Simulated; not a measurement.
# How long does PBE0 take for PtAs2H8?

PtAs2H8 has 11 atoms, and is taken here with a charge of +1 and with spin multiplicity 2. A run at the PBE0-D4/def2-TZVP level (184 basis functions) took 11 s, on 4 threads of an Arm Neoverse V1, building on an earlier run. Every run below took under a minute.

Neighbour distances: Pt–As 2.44 Å, Pt–H 1.59 Å, As–H 1.51 to 1.52 Å. Single points, computed with an electronic-structure code. Settings: def2-TZVP (184 functions); unrestricted; no search from other starts; core potential; started from an earlier run. Hardware for each run: 4 threads of an Arm Neoverse V1.
- PBE-D4: 5.5 s; energy −4594.99817 hartree
- r²SCAN-D4: 14 s; energy −4595.66959 hartree
- PBE0-D4: 11 s; energy −4595.08130 hartree

No ratio to PBE-D4 is drawn for r²SCAN-D4 or PBE0-D4, because of a start from an earlier run.

The PBE0-D4 run was launched with `dft run in.yaml --threads 4 --pin off --events-out ev --progress --plain --max-ram 3916MiB`.

Times are wall-clock times, each measured once on a host shared with other jobs, which makes it rough. The program was a development build of December 2026, and later builds may differ in speed. The results hold for the settings shown, and need not be converged.
